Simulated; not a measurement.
# How long does CCSD(T) take for CH6BFSi?

CH6BFSi (SMILES FBC[SiH3]) has 10 atoms, and is taken here as neutral and with spin multiplicity 1. A run at the CCSD(T)/def2-TZVPP level (219 basis functions) needed 1.9 min, on 2 threads of an Arm Neoverse V1. Every run below took under five minutes.

Neighbour distances include: Si–C 1.89 Å, B–F 1.33 Å, B–C 1.54 Å, Si–H 1.49 Å. Single points, run with an electronic-structure code. Hardware for each run: 2 threads of an Arm Neoverse V1.

| Method | Basis | Energy (hartree) | Correlation energy (hartree) | HOMO–LUMO gap (eV) | Dipole (D) | Wall time | Notes |
| --- | --- | --- | --- | --- | --- | --- | --- |
| LDA | def2-TZVPP (219 functions) | −453.53793 | – | 5.51 | – | 1.6 s |  |
| revPBE-D4 | def2-TZVPP (219 functions) | −455.93310 | – | 5.78 | – | 2.6 s |  |
| B97M-V | def2-TZVPP (219 functions) | −455.93670 | – | 6.43 | – | 13 s |  |
| r²SCAN-D4 | def2-TZVPP (219 functions) | −455.92212 | – | 6.40 | 1.36 | 7.0 s | also forces |
| HSE06-D4 | def2-TZVPP (219 functions) | −455.71467 | – | 7.35 | – | 4.1 s |  |
| LC-ωPBE | def2-TZVPP (219 functions) | −455.84485 | – | 13.21 | – | 3.5 s |  |
| PBE0 | def2-TZVPP (219 functions) | −455.72531 | – | – | – | 3.1 s |  |
| PBE-QIDH | def2-TZVPP (219 functions) | −455.62192 | – | – | – | 7.5 s | 8 frozen orbitals |
| MP2 | def2-QZVPP (421 functions) | −455.27992 | −0.70282 | – | – | 26 s | 8 frozen orbitals |
| RPA@PBE | def2-TZVPP (219 functions) | −455.62483 | −1.11359 | – | – | 7.0 s | 8 frozen orbitals |
| CCSD(T) | def2-TZVPP (219 functions) | −455.27836 | −0.71797 | – | – | 1.9 min | 8 frozen orbitals |

With matching settings and hardware, PBE-QIDH/def2-TZVPP took about 4.7 times as long as LDA/def2-TZVPP, RPA@PBE/def2-TZVPP about 4.4 times and CCSD(T)/def2-TZVPP about 70 times. No ratio to LDA/def2-TZVPP is drawn for r²SCAN-D4/def2-TZVPP or MP2/def2-QZVPP, since the runs differ in settings.

The CCSD(T)/def2-TZVPP run was launched with `dft run in.yaml --threads 2 --pin off --events-out ev --progress --plain --max-ram 4352MiB`.

Each time is the wall time of a single run on a shared host, where other jobs can slow it. The times of the program are those of a development build of December 2026. Unless noted, its times include a search for a lower state from other starts. The results hold for the settings shown, and need not be converged.
